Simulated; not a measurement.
# How long does HSE06 take for Pb32Te31?

The system is a supercell of composition Pb32Te31. A run at the HSE06 level (63 atoms, 1×1×1 shifted k mesh) finished in 1.9 min, on one NVIDIA H100 GPU and 11 threads of an AMD EPYC 7R13 (Zen 3). Every run below took under five minutes.

Cell: 63 atoms, edges of 12.880 Å, angles of 90°, 33.92 Å³ per atom. Single point with forces, populations and analysis of states, computed with an electronic-structure code. Settings: plane waves to 420 eV with PAW; a 1×1×1 shifted k mesh; no spin polarisation; symmetry off. HSE06 took 1.9 min on one NVIDIA H100 GPU and 11 threads of an AMD EPYC 7R13 (Zen 3). Result: largest force 0.056 eV/Å.

At one k point in this cell, the results of HSE06 may be off.

Starting cell: 63 atoms, edges of 12.880 Å, angles of 90°, 33.92 Å³ per atom. Its atoms' positions may differ from those above. Relaxation of the atoms, computed with an electronic-structure code. Further output: populations and fields on a grid. Settings: plane waves to 420 eV with PAW; a 1×1×1 shifted k mesh; no spin polarisation; symmetry off. PBEsol took 90 s on one NVIDIA H100 GPU and 11 threads of an AMD EPYC 7R13 (Zen 3). Result: gap 0.97 eV.

The HSE06 run was launched with `dft run in.yaml --threads 11 --pin off --max-ram 161500MiB --runs-dir r --events-out ev --progress --plain --backend cuda --devices 0, --max-vram 75GiB`.

Each time is the wall time of a single run on a shared host, where other jobs can slow it. Other jobs may have used the GPU too. The times of the program are those of a development build of December 2026. Gaps lie between the cell's highest filled and lowest empty level on the k mesh. Results belong to these settings; their convergence is not shown here.
